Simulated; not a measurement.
# The cost of calculations on C2H3BrS

C2H3BrS (SMILES SC=CBr) has 7 atoms, and is taken here as neutral and with spin multiplicity 1. A run at the CCSD(T)/def2-TZVP level (165 basis functions) finished in 53 s, on 2 threads of an Arm Neoverse V1. Every run below took under a minute.

Neighbour distances include: C–Br 1.90 Å, C–S 1.74 Å, C–C 1.33 Å, S–H 1.33 Å. Single points, run with an electronic-structure code. Each one ran with 2 threads of an Arm Neoverse V1.

| Method | Basis | Energy (hartree) | HOMO–LUMO gap (eV) | Wall time | Notes |
| --- | --- | --- | --- | --- | --- |
| r²SCAN-D4 | def2-SVP (93 functions) | −3049.76217 | 4.77 | 1.7 s | no search from other starts |
| HF | STO-3G (40 functions) | −3014.35299 | – | 0.16 s |  |

No cost ratio is given, since the runs differ in settings.

Another geometry was used too. Neighbour distances include: C–Br 1.90 Å, C–S 1.75 Å, C–C 1.34 Å, S–H 1.35 Å. Single point, run with an electronic-structure code. Settings: def2-TZVP (165 functions). CCSD(T) (16 frozen orbitals) took 53 s on 2 threads of an Arm Neoverse V1. Result: energy −3048.27341 hartree, correlation energy −0.83601 hartree.

The CCSD(T)/def2-TZVP run was launched with `dft run input.yaml --threads 2 --pin off --max-ram 5220MiB --events-out events.jsonl --progress --plain --runs-dir runs`.

Times are wall-clock times, each measured once on a host shared with other jobs, which makes it rough. The program was a development build of December 2026, and later builds may differ in speed. Unless noted, its times include a search for a lower state from other starts. The results hold for the settings shown, and need not be converged.
